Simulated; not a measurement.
# C2H4Al2F at 2 levels of theory: results, times and hardware

C2H4Al2F has 9 atoms, and is taken here as neutral and with spin multiplicity 2. A run at the r²SCAN-D4/def2-SVP level (98 basis functions) needed 3.3 s, on 2 threads of an Arm Neoverse V1. Every run below took under ten seconds.

Neighbour distances include: Al–Al 2.58 Å, Al–F 1.65 Å, Al–C 1.96 Å, C–C 1.21 Å. Single points, computed with an electronic-structure code. Settings: unrestricted. Each run used 2 threads of an Arm Neoverse V1.
- r²SCAN-D4 (def2-SVP, 98 functions; no search from other starts): 3.3 s; energy −662.81550 hartree
- HF (STO-3G, 37 functions): 0.58 s; energy −653.06695 hartree

No ratio is drawn from the two times, since the runs differ in settings. ⟨S²⟩ of the unrestricted determinant reaches 0.93, against 0.75 for a pure spin state.

The r²SCAN-D4/def2-SVP run was launched with `dft run input.yaml --threads 2 --pin off --max-ram 4350MiB --events-out events.jsonl --progress --plain --runs-dir runs`.

Each time is the wall time of a single run on a shared host, where other jobs can slow it. The times of the program are those of a development build of December 2026. Unless noted, its times include a search for a lower state from other starts. Results belong to these settings; their convergence is not shown here.
